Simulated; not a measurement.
# Ba2: results and run times by method

The system is a slab of composition Ba2. A run at the r²SCAN-D4 level (2 atoms, 8×8×1 k mesh) took 87 s, on 4 threads of an Intel Xeon Platinum 8488C (Sapphire Rapids). Every run below took under five minutes.

Cell: 2 atoms, edges of 3.910, 4.141 and 20.700 Å, angles of 90°, 90° and 118.2°. Single points with forces and stress, run with an electronic-structure code. Settings: an 8×8×1 k mesh.

| Method | Basis | Gap (eV) | Largest force (eV/Å) | Wall time | Hardware | Notes |
| --- | --- | --- | --- | --- | --- | --- |
| PBE | all-electron LAPW | none | 0.192 | 11 s | 4 threads, Arm Neoverse N1 | no spin polarisation |
| PBEsol | all-electron LAPW | none | 0.203 | 11 s | 4 threads, Arm Neoverse N1 | no spin polarisation |
| r²SCAN-D4 | PAW with unfrozen cores, 220 eV | none | 0.210 | 87 s | 4 threads, Intel Xeon Platinum 8488C (Sapphire Rapids) | spin-polarised; also bands on a path, DOS and band characters |

No ratio to PBE is drawn for r²SCAN-D4, since the runs differ in hardware and settings.

The r²SCAN-D4 run was launched with `dft run input.yaml --threads 4 --pin off --max-ram 12288MiB --backend cpu --events-out ev --progress --plain --runs-dir out`.

Each time is the wall time of a single run on a host shared with other jobs, which makes it rough. The times of the program are those of a development build of December 2026. Some runs may not have reached the lowest state. The results hold for the settings shown, and need not be converged.
